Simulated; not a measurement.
# What PBE and HSE06 cost for NbMo17S35

The system is a supercell of composition NbMo17S35 with a charge of +1 per cell. A run at the HSE06 level (53 atoms, 1×1×1 shifted k mesh) finished in 25 s, on one NVIDIA H100 GPU and 2 threads of an AMD EPYC 7R13 (Zen 3), building on an earlier run.

Cell: 53 atoms, edges of 9.367, 9.367 and 12.083 Å, angles of 90°, 90° and 120°, 17.32 Å³ per atom. Single points with forces, run with an electronic-structure code. Settings: a 1×1×1 shifted k mesh; no spin polarisation. Hardware for each run: one NVIDIA H100 GPU and 2 threads of an AMD EPYC 7R13 (Zen 3).
- PBE (plane waves to 550 eV with PAW (an earlier set)): 5.4 s; gap 0.11 eV, largest force 0.009 eV/Å
- r²SCAN (plane waves to 500 eV with PAW (an earlier set)): 7.8 s; gap 0.12 eV, largest force 0.226 eV/Å
- HSE06 (plane waves to 420 eV with PAW (an earlier set); started from an earlier run; also populations and analysis of states): 25 s; largest force 0.602 eV/Å

No ratio to PBE is drawn for r²SCAN or HSE06, since the runs differ in settings. At one k point in this cell, the results of HSE06 may be off.

Times are wall-clock times, each measured once on a host shared with other jobs, which makes it rough. Other jobs may have used the GPU too. The program was a development build of December 2026, and later builds may differ in speed. Gaps lie between the cell's highest filled and lowest empty level on the k mesh. The 1×1×1 mesh is coarse, and a denser one would cost more. The results hold for the settings shown, and need not be converged.
